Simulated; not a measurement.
LiBr: results and run times by method

The system is a crystal of composition LiBr. A run at the HSE06 level (2 atoms, 6×6×6 k mesh) needed 6.8 min, on 1 thread of an Arm Neoverse V1. Every run below took under ten minutes.

Cell: 2 atoms, space group Fm-3m, edges of 3.896, 3.897 and 3.897 Å, angles of 60°, 20.92 Å³ per atom. Single points, computed with an electronic-structure code. Settings: no spin polarisation. Each one ran with 1 thread of an Arm Neoverse V1.

Method  Basis        k mesh  Gap (eV)  Pressure (GPa)  Wall time  Notes
PBE     PAW, 420 eV  8×8×8   4.91      0.0             23 s       also forces, stress, bands on a path, DOS, Bader charges, populations and fields on a grid
r²SCAN  PAW, 500 eV  8×8×8   5.79      –               11 s       started from an earlier run; also analysis of states
HSE06   PAW, 420 eV  6×6×6   6.13      −0.5            6.8 min    also forces, stress, bands on a path, DOS, populations and fields on a grid

No ratio to PBE is drawn for r²SCAN or HSE06, since the runs differ in settings.

The HSE06 run was launched with:
    dft run input.yaml --threads 1 --pin off --max-ram 2560MiB --backend cpu --events-out ev --progress --plain --runs-dir out

Times are wall-clock times, each measured once on a host shared with other jobs, which makes it rough. The program was a development build of December 2026, and later builds may differ in speed. Gaps are read on the k mesh, which can miss the band edges. The results hold for the settings shown, and need not be converged.
